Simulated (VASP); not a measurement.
# What PBEsol and r²SCAN cost for LuTl

The system is a crystal of composition LuTl. A relaxation of cell and atoms at the r²SCAN level (2 atoms, 16×16×14 k mesh) finished in 2.3 h in VASP, with 1 MPI rank on an Intel Xeon.

Starting cell: 2 atoms, space group P4/mmm, edges of 3.595, 3.595 and 3.942 Å, angles of 90°, 25.47 Å³ per atom. Relaxations of cell and atoms, run with VASP 6.6.1. Settings: no spin polarisation. Hardware for each run: 1 MPI rank on an Intel Xeon.

| Method | Basis | k mesh | Relaxed volume (Å³/atom) | Gap (eV) | Wall time |
| --- | --- | --- | --- | --- | --- |
| PBEsol | PAW (Lu, Tl_d), 600 eV | 7×7×7 | 24.75 | none | 4.0 min |
| r²SCAN | PAW (Lu, Tl_d), 660 eV | 16×16×14 | 25.63 | none | 2.3 h |

No ratio is drawn from the two times, since the runs differ in settings. The time of r²SCAN includes a first relaxation with PBE, which took 80 min.

Each step of the r²SCAN run was launched with `mpirun -np 1 vasp_std > vasp.out`.

Each time is the wall time of a single run on a shared host, where other jobs can slow it. Results belong to these settings; their convergence is not shown here.
